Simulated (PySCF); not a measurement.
# The cost of calculations on CH4BFNP

CH4BFNP (SMILES N#C[BH2-][PH2+]F) has 9 atoms, and is taken here as neutral and with spin multiplicity 1. An NMR calculation at the PBE0/pcSseg-1 level (112 basis functions) finished in 4.1 s in PySCF, on 1 thread of an Intel Xeon 6975P-C (Granite Rapids).

Neighbour distances include: P–F 1.59 Å, B–P 1.90 Å, C–N 1.16 Å, B–C 1.57 Å. NMR calculations, computed with PySCF 2.14.0 (with in-house routines). Settings: density fitting. Each one ran with 1 thread of an Intel Xeon 6975P-C (Granite Rapids).

| Method | Basis | Mean C shielding (ppm) | Mean H shielding (ppm) | HOMO–LUMO gap (eV) | Wall time | Notes |
| --- | --- | --- | --- | --- | --- | --- |
| KT3 | pcSseg-2 (243 functions) | 68.3 | 26.77 | 4.84 | 21 s |  |
| PBE0 | pcSseg-1 (112 functions) | 51.0 | 26.50 | 7.90 | 4.1 s | continuum solvent, water |

No ratio is drawn from the two times, since the runs differ in settings.

Times are wall-clock times, each measured once on a host shared with other jobs, which makes it rough. The results hold for the settings shown, and need not be converged.
